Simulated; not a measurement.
BeSi24 at 2 levels of theory: results, times and hardware

The system is a supercell of composition BeSi24. A run at the HSE06 level (25 atoms, 1×1×1 shifted k mesh) needed 13 s, on one NVIDIA H100 GPU and 4 threads of an AMD EPYC 7R13 (Zen 3). Every run below took under a minute.

Cell: 25 atoms, edges of 7.683, 7.683 and 11.525 Å, angles of 60°, 19.24 Å³ per atom. Single points with forces, populations and analysis of states, run with an electronic-structure code. Settings: a 1×1×1 shifted k mesh; no spin polarisation; symmetry off.

Method  Basis        Gap (eV)  Largest force (eV/Å)  Wall time  Hardware
r²SCAN  PAW, 500 eV  1.22      0.259                 10 s       4 threads, AMD EPYC 7R13 (Zen 3)
HSE06   PAW, 420 eV  –         0.383                 13 s       1 × NVIDIA H100 + 4 threads, AMD EPYC 7R13 (Zen 3)

No cost ratio is given, since the runs differ in hardware and settings. At one k point in this cell, the results of HSE06 may be off.

The HSE06 run was launched with:
    dft run in.yaml --threads 4 --pin off --max-ram 61750MiB --runs-dir r --events-out ev --progress --plain --backend cuda --devices 0, --max-vram 37GiB

Times are wall-clock times, each measured once on a host shared with other jobs, which makes it rough. Other jobs may have used the GPU too. The times of the program are those of a development build of December 2026. Gaps lie between the cell's highest filled and lowest empty level on the k mesh. The 1×1×1 mesh is coarse, and a denser one would cost more. Results belong to these settings; their convergence is not shown here.
